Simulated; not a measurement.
# Timings for CH7AlSi: PBE and PBE0

CH7AlSi has 10 atoms, and is taken here with a charge of +1 and with spin multiplicity 2. A run at the PBE0-D4/def2-TZVP level (147 basis functions) needed 2.6 s, on 4 threads of an Arm Neoverse V1, building on an earlier run.

Neighbour distances include: Al–Si 2.69 Å, Si–C 1.89 Å, Al–C 2.32 Å, Si–H 1.47 to 1.55 Å. Single points, run with an electronic-structure code. Settings: def2-TZVP (147 functions); unrestricted; no search from other starts; started from an earlier run. Each run used 4 threads of an Arm Neoverse V1.

| Method | Energy (hartree) | Wall time |
| --- | --- | --- |
| PBE-D4 | −573.56694 | 2.0 s |
| PBE0-D4 | −573.63180 | 2.6 s |

No ratio is drawn from the two times, because of a start from an earlier run.

The PBE0-D4 run was launched with `dft run in.yaml --threads 4 --pin off --events-out ev --progress --plain --max-ram 3916MiB`.

Times are wall-clock times, each measured once on a shared host, where other jobs can slow it. The program was a development build of December 2026, and later builds may differ in speed. Results belong to these settings; their convergence is not shown here.
